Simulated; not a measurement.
# How long does B3LYP take for KAuF4?

KAuF4 has 6 atoms, and is taken here as neutral and with spin multiplicity 1. A geometry optimisation at the B3LYP-D4/def2-TZVPP level (213 basis functions) took 23 s, on 4 threads of an Arm Neoverse V2. Every run below took under a minute.

Neighbour distances at the start: K–Au 3.49 Å, Au–F 1.92 to 2.00 Å, K–F 2.44 Å. Geometry optimisations, run with an electronic-structure code. Settings: core potential.
- LDA (def2-SVP, 112 functions): 3.9 s on 4 threads of an Intel Xeon Platinum 8488C (Sapphire Rapids); energy −1130.25013 hartree, dipole 11.81 D
- r²SCAN-D4 (def2-TZVPP, 213 functions): 24 s on 4 threads of an Arm Neoverse V2; energy −1135.16498 hartree, dipole 12.73 D
- HF (def2-SVP, 112 functions): 7.1 s on 4 threads of an Intel Xeon Platinum 8488C (Sapphire Rapids); energy −1131.30511 hartree, dipole 13.39 D
- B3LYP-D4 (def2-TZVPP, 213 functions): 23 s on 4 threads of an Arm Neoverse V2; energy −1135.35485 hartree, dipole 12.80 D
- PBE0-D4 (def2-TZVPP, 213 functions): 29 s on 4 threads of an Arm Neoverse V1; energy −1134.72824 hartree, dipole 12.80 D

No ratio to LDA/def2-SVP is drawn for r²SCAN-D4/def2-TZVPP, B3LYP-D4/def2-TZVPP or PBE0-D4/def2-TZVPP, since the runs differ in hardware and settings.

The B3LYP-D4/def2-TZVPP run was launched with `dft run input.yaml --threads 4 --pin off --max-ram 10240MiB --backend cpu --events-out ev --progress --plain --runs-dir out`.

Times are wall-clock times, each measured once on a shared host, where other jobs can slow it. The times of the program are those of a development build of December 2026. Unless noted, its times include a search for a lower state from other starts. The results hold for the settings shown, and need not be converged.
